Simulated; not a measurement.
Be48ZnO48 at 2 levels of theory: results, times and hardware

The system is a supercell of composition Be48ZnO48. A run at the r²SCAN level (97 atoms, 1×1×1 shifted k mesh) finished in 36 s, on 7 threads of an Arm Neoverse V2. Every run below took under five minutes.

Starting cell: 97 atoms, edges of 8.079, 9.328 and 8.746 Å, angles of 90°, 6.79 Å³ per atom. Relaxation of the atoms, computed with an electronic-structure code. Further output: populations. Settings: plane waves to 420 eV with PAW; a 1×1×1 shifted k mesh; no spin polarisation; symmetry off. PBEsol took 2.2 min on 7 threads of an Arm Neoverse V2. Result: gap 2.82 eV.

Cell: 97 atoms, edges of 8.079, 9.328 and 8.746 Å, angles of 90°, 6.79 Å³ per atom. Its atoms' positions may differ from those above. Single point with forces, populations and analysis of states, run with an electronic-structure code. Settings: plane waves to 500 eV with PAW; a 1×1×1 shifted k mesh; no spin polarisation; symmetry off. r²SCAN took 36 s on 7 threads of an Arm Neoverse V2. Result: gap 2.86 eV, largest force 0.140 eV/Å.

The r²SCAN run was launched with:
    dft run in.yaml --threads 7 --pin off --max-ram 13300MiB --runs-dir r --events-out ev --progress --plain

Times are wall-clock times, each measured once on a shared host, where other jobs can slow it. The program was a development build of December 2026, and later builds may differ in speed. Gaps lie between the cell's highest filled and lowest empty level on the k mesh. The 1×1×1 mesh is coarse, and a denser one would cost more. Results belong to these settings; their convergence is not shown here.
